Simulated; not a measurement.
# How long does CCSD(T) take for C3H5BrGeN2?

C3H5BrGeN2 (SMILES [GeH3][c]1cnc(Br)[nH]1) has 12 atoms, and is taken here as neutral and with spin multiplicity 1. A run at the CCSD(T)/def2-SVP level (159 basis functions) finished in 3.0 min, on 2 threads of an Intel Xeon at 2.5 GHz (Skylake/Cascade Lake). Every run below took under five minutes.

Neighbour distances include: C–Br 1.87 Å, Ge–C 1.93 Å, C–N 1.31 to 1.39 Å, C–C 1.39 Å. Single points, computed with an electronic-structure code. Each one ran with 2 threads of an Intel Xeon at 2.5 GHz (Skylake/Cascade Lake).

| Method | Basis | Energy (hartree) | Correlation energy (hartree) | Wall time | Notes |
| --- | --- | --- | --- | --- | --- |
| MP2 | def2-TZVPP (321 functions) | −4874.66828 | −1.41270 | 43 s | 23 frozen orbitals |
| CCSD(T) | def2-SVP (159 functions) | −4873.67111 | −1.24876 | 3.0 min | 23 frozen orbitals |

No ratio is drawn from the two times, since the runs differ in settings.

Another geometry was used too. Neighbour distances include: C–Br 1.86 Å, Ge–C 1.93 Å, C–N 1.30 to 1.38 Å, C–C 1.37 Å. Single point, computed with an electronic-structure code. Settings: def2-SVP (159 functions); no search from other starts. r²SCAN-D4 took 6.3 s on 2 threads of an Intel Xeon at 2.5 GHz (Skylake/Cascade Lake). Result: energy −4877.09811 hartree, HOMO–LUMO gap 5.13 eV.

The CCSD(T)/def2-SVP run was launched with `dft run input.yaml --threads 2 --pin off --max-ram 5220MiB --events-out events.jsonl --progress --plain --runs-dir runs`.

Each time is the wall time of a single run on a shared host, where other jobs can slow it. The times of the program are those of a development build of December 2026. Unless noted, its times include a search for a lower state from other starts. The results hold for the settings shown, and need not be converged.
